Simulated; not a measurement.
# What r²SCAN and CCSD(T) cost for GaSiNH3

GaSiNH3 (SMILES [NH+]1=[Ga-2][SiH2]1) has 6 atoms, and is taken here with a charge of −1 and with spin multiplicity 1. A run at the CCSD(T)/def2-SVPD level (106 basis functions) finished in 6.9 s, on 2 threads of an Arm Neoverse V1. Every run below took under ten seconds.

Neighbour distances include: Ga–Si 2.58 Å, Ga–N 1.91 Å, Si–N 1.77 Å, Si–H 1.53 Å. Single points, run with an electronic-structure code. Each one ran with 2 threads of an Arm Neoverse V1.
- PBE0 (def2-TZVPD, 161 functions; also forces): 3.6 s; energy −2270.53325 hartree, HOMO–LUMO gap 3.84 eV
- MP2 (def2-TZVPPD, 190 functions; 15 frozen orbitals): 3.6 s; energy −2268.98668 hartree, correlation energy −0.56939 hartree
- CCSD(T) (def2-SVPD, 106 functions; 15 frozen orbitals): 6.9 s; energy −2268.55074 hartree, correlation energy −0.54719 hartree

No ratio to PBE0/def2-TZVPD is drawn for MP2/def2-TZVPPD or CCSD(T)/def2-SVPD, since the runs differ in settings.

Another geometry was used too. Neighbour distances include: Ga–Si 2.46 Å, Ga–N 1.85 Å, Si–N 1.79 Å, Si–H 1.53 to 1.54 Å. Single point, run with an electronic-structure code. Settings: def2-SVPD (106 functions); no search from other starts. r²SCAN-D4 took 1.8 s on 2 threads of an Arm Neoverse V1. Result: energy −2270.49606 hartree.

The CCSD(T)/def2-SVPD run was launched with `dft run input.yaml --threads 2 --pin off --max-ram 4350MiB --events-out events.jsonl --progress --plain --runs-dir runs`.

Times are wall-clock times, each measured once on a host shared with other jobs, which makes it rough. The program was a development build of December 2026, and later builds may differ in speed. Unless noted, its times include a search for a lower state from other starts. Results belong to these settings; their convergence is not shown here.
